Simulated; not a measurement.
# NH6Se at 11 levels of theory: results, times and hardware

NH6Se (SMILES [NH4+].[SeH2]) has 8 atoms, and is taken here with a charge of +1 and with spin multiplicity 1. A run at the CCSD(T)/def2-TZVPPD level (196 basis functions) took 11 s, on 4 threads of an AMD EPYC 9R45 (Zen 5). Every run below took under a minute.

Neighbour distances: Se–H 1.47 Å, N–H 1.02 to 1.07 Å. No bond of normal length joins NH4 and H2Se, which come within 2.29 Å. Single points, computed with an electronic-structure code. Each one ran with 4 threads of an AMD EPYC 9R45 (Zen 5).

| Method | Basis | Energy (hartree) | Correlation energy (hartree) | HOMO–LUMO gap (eV) | Wall time | Notes |
| --- | --- | --- | --- | --- | --- | --- |
| BLYP-D4 | def2-TZVPPD (196 functions) | −2459.70829 | – | – | 0.55 s |  |
| PBE-D4 | def2-TZVPPD (196 functions) | −2459.26059 | – | – | 0.50 s |  |
| B97M-V | def2-TZVPPD (196 functions) | −2459.24472 | – | – | 1.6 s |  |
| r²SCAN-D4 | def2-TZVPPD (196 functions) | −2459.64909 | – | – | 0.75 s |  |
| HF | STO-3G (29 functions) | −2430.58442 | – | – | 0.05 s |  |
| HSE06-D4 | def2-TZVPPD (196 functions) | −2459.34472 | – | – | 0.70 s |  |
| PBE0-D4 | def2-TZVPPD (196 functions) | −2459.34529 | – | 6.81 | 0.65 s |  |
| ωB97M-V | def2-TZVPPD (196 functions) | −2459.51384 | – | – | 1.7 s |  |
| B2PLYP | def2-TZVPPD (196 functions) | −2459.26544 | – | – | 1.1 s | 10 frozen orbitals |
| MP2 | def2-QZVPPD (359 functions) | −2458.47743 | −0.84297 | – | 3.5 s | 10 frozen orbitals |
| CCSD(T) | def2-TZVPPD (196 functions) | −2458.15545 | −0.57076 | – | 11 s | 10 frozen orbitals |

On like hardware and at like settings, ωB97M-V/def2-TZVPPD took about 1.1 times as long as B97M-V/def2-TZVPPD, B2PLYP/def2-TZVPPD about 0.74 times and CCSD(T)/def2-TZVPPD about 7.1 times. A ratio under one can come from fewer iterations or a quieter host. No ratio to B97M-V/def2-TZVPPD is drawn for HSE06-D4/def2-TZVPPD, PBE0-D4/def2-TZVPPD or MP2/def2-QZVPPD, because of different settings or a very short run.

The CCSD(T)/def2-TZVPPD run was launched with `dft run in.yaml --threads 4 --pin off --events-out ev --progress --plain --max-ram 9574MiB`.

Each time is the wall time of a single run on a host shared with other jobs, which makes it rough. The times of the program are those of a development build of December 2026. Unless noted, its times include a search for a lower state from other starts. Results belong to these settings; their convergence is not shown here.
